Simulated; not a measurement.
# How long does CCSD(T) take for C4H9NS?

C4H9NS (SMILES CCNC(C)=S) has 15 atoms, and is taken here as neutral and with spin multiplicity 1. A run at the CCSD(T)/def2-SVP level (133 basis functions) finished in 49 s, on 2 threads of an Intel Xeon at 2.5 GHz (Skylake/Cascade Lake).

Neighbour distances include: C–S 1.66 Å, C–N 1.35 to 1.46 Å, C–C 1.51 to 1.53 Å, N–H 1.01 Å. Single points, computed with an electronic-structure code. Each one ran with 2 threads of an Intel Xeon at 2.5 GHz (Skylake/Cascade Lake).
- MP2 (def2-TZVPP, 323 functions; 10 frozen orbitals): 24 s; energy −609.85344 hartree, correlation energy −1.06814 hartree
- CCSD(T) (def2-SVP, 133 functions; 10 frozen orbitals): 49 s; energy −609.37282 hartree, correlation energy −0.95784 hartree

No ratio is drawn from the two times, since the runs differ in settings.

Another geometry was used too. Neighbour distances include: C–S 1.64 Å, C–N 1.34 to 1.44 Å, C–C 1.49 to 1.53 Å, N–H 1.01 Å. Single point, run with an electronic-structure code. Settings: def2-SVP (133 functions); no search from other starts. r²SCAN-D4 took 4.8 s on 2 threads of an Intel Xeon at 2.5 GHz (Skylake/Cascade Lake). Result: energy −610.35741 hartree, HOMO–LUMO gap 3.46 eV.

The CCSD(T)/def2-SVP run was launched with `dft run input.yaml --threads 2 --pin off --max-ram 5220MiB --events-out events.jsonl --progress --plain --runs-dir runs`.

Times are wall-clock times, each measured once on a shared host, where other jobs can slow it. The times of the program are those of a development build of December 2026. Unless noted, its times include a search for a lower state from other starts. Results belong to these settings; their convergence is not shown here.
